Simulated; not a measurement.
Ti2MnIr at 2 levels of theory: results, times and hardware

The system is a crystal of composition Ti2MnIr. A relaxation of cell and atoms at the r²SCAN level (4 atoms, 14×14×14 k mesh) needed 1.9 min, on 1 thread of an Arm Neoverse V1. Every run below took under five minutes.

Starting cell: 4 atoms, space group Fm-3m, edges of 4.291 Å, angles of 60°, 13.97 Å³ per atom. Relaxations of cell and atoms, computed with an electronic-structure code. Settings: a 14×14×14 k mesh; no spin polarisation. Each run used 1 thread of an Arm Neoverse V1.

Method  Basis        Relaxed volume (Å³/atom)  Gap (eV)  Wall time
PBE     PAW, 420 eV  14.12                     none      45 s
r²SCAN  PAW, 500 eV  13.93                     none      1.9 min

No ratio is drawn from the two times, since the runs differ in settings.

The r²SCAN run was launched with:
    dft run input.yaml --threads 1 --pin off --max-ram 2560MiB --backend cpu --events-out ev --progress --plain --runs-dir out

Times are wall-clock times, each measured once on a host shared with other jobs, which makes it rough. The program was a development build of December 2026, and later builds may differ in speed. The results hold for the settings shown, and need not be converged.
